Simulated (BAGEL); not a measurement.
# How long does B3LYP take for CH4GaS?

CH4GaS has 7 atoms, and is taken here with a charge of +1 and with spin multiplicity 1. A run at the B3LYP/def2-SVP level (84 basis functions) took 18 s in BAGEL, on 1 thread of an AMD EPYC 7B13 (Zen 3). Every run below took under a minute.

Neighbour distances: Ga–S 2.24 Å, Ga–C 2.00 Å, S–H 1.35 Å, C–H 1.09 Å. Single points, computed with BAGEL 1.2.2. Settings: def2-SVP (84 functions); density fitting with qzvpp-jkfit. Hardware for each run: 1 thread of an AMD EPYC 7B13 (Zen 3).
- HF: 2.2 s; energy −2360.31687 hartree, HOMO–LUMO gap 8.85 eV
- B3LYP: 18 s; energy −2362.94590 hartree, HOMO–LUMO gap 2.66 eV
- PBE0: 16 s; energy −2362.43484 hartree, HOMO–LUMO gap 3.18 eV

No ratio to HF is drawn for B3LYP or PBE0, because of a very short run.

The B3LYP run was launched with `BAGEL_NUM_THREADS=1 BAGEL input.json > input.out`.

Times are wall-clock times, each measured once on a shared host, where other jobs can slow it. The results hold for the settings shown, and need not be converged.
